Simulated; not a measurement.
# Timings for BHOCl3: CAM-B3LYP and B3LYP

BHOCl3 has 6 atoms, and is taken here as neutral and with spin multiplicity 2. A geometry optimisation at the B3LYP-D4/def2-SVP level (87 basis functions) needed 2.7 min, on 2 threads of an Arm Neoverse V2. Every run below took under five minutes.

Neighbour distances at the start: O–Cl 1.65 Å, B–Cl 1.72 Å, O–H 0.97 Å. No bond of normal length joins BCl2 and HOCl, which come within 3.06 Å. Geometry optimisation, run with an electronic-structure code. Settings: def2-SVP (87 functions); unrestricted. CAM-B3LYP took 3.1 min on 4 threads of an Arm Neoverse V1. Result: energy −1480.78608 hartree, dipole 1.62 D.

Neighbour distances at the start: O–Cl 1.66 Å, B–Cl 1.73 Å, O–H 0.97 Å. No bond of normal length joins BCl2 and HOCl, which come within 3.05 Å. Geometry optimisation, run with an electronic-structure code. Settings: def2-SVP (87 functions); unrestricted. B3LYP-D4 took 2.7 min on 2 threads of an Arm Neoverse V2. Result: energy −1480.90335 hartree, dipole 1.76 D.

The B3LYP-D4 run was launched with `dft run input.yaml --threads 2 --pin off --max-ram 3072MiB --backend cpu --events-out ev --progress --plain --runs-dir out`.

Times are wall-clock times, each measured once on a shared host, where other jobs can slow it. The program was a development build of December 2026, and later builds may differ in speed. Unless noted, its times include a search for a lower state from other starts. The results hold for the settings shown, and need not be converged.
